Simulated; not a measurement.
# V3MoS8: results and run times by method

The system is a periodic cell of composition V3MoS8. A run at the r²SCAN level (12 atoms, 12×12×2 k mesh) took 5.4 min, on 4 threads of an Intel Xeon 6975P-C (Granite Rapids). Every run below took under ten minutes.

Cell: 12 atoms, edges of 3.182, 3.182 and 27.656 Å, angles of 90°, 90° and 120°, 20.21 Å³ per atom. Single points with forces, stress and populations, computed with an electronic-structure code. Settings: spin-polarised. Hardware for each run: 4 threads of an Intel Xeon 6975P-C (Granite Rapids).

| Method | Basis | k mesh | Gap (eV) | Pressure (GPa) | Largest force (eV/Å) | Net moment (μB) | Wall time | Notes |
| --- | --- | --- | --- | --- | --- | --- | --- | --- |
| PBE | PAW, 420 eV | 6×6×1 | none | −0.2 | 0.041 | 0.79 | 14 s |  |
| r²SCAN | PAW, 500 eV | 12×12×2 | 0.24 | −0.6 | 0.165 | 1.00 | 5.4 min | also bands on a path and DOS |

No cost ratio is given, since the runs differ in settings.

The r²SCAN run was launched with `dft run input.yaml --threads 4 --pin off --max-ram 8192MiB --backend cpu --events-out ev --progress --plain --runs-dir out`.

Each time is the wall time of a single run on a host shared with other jobs, which makes it rough. The program was a development build of December 2026, and later builds may differ in speed. With spin, its times can include a search for a lower state. Gaps are read on the k mesh, which can miss the band edges. Some runs may not have reached the lowest state. The results hold for the settings shown, and need not be converged.
